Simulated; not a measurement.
# K2Cl2 at 12 levels of theory: results, times and hardware

K2Cl2 has 4 atoms, and is taken here as neutral and with spin multiplicity 3, which need not be its ground state. A run at the CCSD(T)/def2-TZVPP level (150 basis functions) finished in 67 s, on 4 threads of an AMD EPYC 7R43 (Zen 3), building on an earlier run. Every run below took under five minutes.

Neighbour distances: K–Cl 3.04 Å. Single points, run with an electronic-structure code. Settings: unrestricted; no search from other starts. Each one ran with 4 threads of an AMD EPYC 7R43 (Zen 3).

| Method | Basis | Energy (hartree) | Correlation energy (hartree) | Wall time | Notes |
| --- | --- | --- | --- | --- | --- |
| PBE-D4 | def2-TZVP (140 functions) | −2119.53820 | – | 2.5 s | started from an earlier run |
| revPBE-D4 | def2-TZVP (140 functions) | −2119.97982 | – | 2.4 s | started from an earlier run |
| B97M-V | def2-TZVP (140 functions) | −2119.80561 | – | 11 s | started from an earlier run |
| r²SCAN-D4 | def2-TZVP (140 functions) | −2120.21182 | – | 6.5 s | started from an earlier run |
| HF | 6-31G (80 functions) | −2117.26580 | – | 2.2 s |  |
| B3LYP-D4 | def2-TZVP (140 functions) | −2120.40998 | – | 4.0 s | started from an earlier run |
| PBE0-D4 | def2-TZVP (140 functions) | −2119.69899 | – | 4.7 s | started from an earlier run |
| ωB97M-V | def2-TZVP (140 functions) | −2120.23191 | – | 17 s | started from an earlier run |
| PBE-QIDH | def2-TZVP (140 functions) | −2119.31955 | – | 5.5 s | 20 frozen orbitals; started from an earlier run |
| MP2 | def2-TZVP (140 functions) | −2118.09670 | −0.69829 | 4.5 s | 20 frozen orbitals; started from an earlier run |
| RPA@PBE | def2-TZVP (140 functions) | −2118.51276 | −1.15179 | 3.6 s | 20 frozen orbitals; started from an earlier run |
| CCSD(T) | def2-TZVPP (150 functions) | −2118.18301 | −0.78451 | 67 s | 20 frozen orbitals; started from an earlier run |

No ratio to PBE-D4/def2-TZVP is drawn for the higher levels, because of different settings or a start from an earlier run. The T1 diagnostic reaches 0.056, so coupled cluster is less dependable here than usual.

The CCSD(T)/def2-TZVPP run was launched with `dft run in.yaml --threads 4 --pin off --events-out ev --progress --plain --max-ram 3916MiB`.

Times are wall-clock times, each measured once on a shared host, where other jobs can slow it. The times of the program are those of a development build of December 2026. Results belong to these settings; their convergence is not shown here.
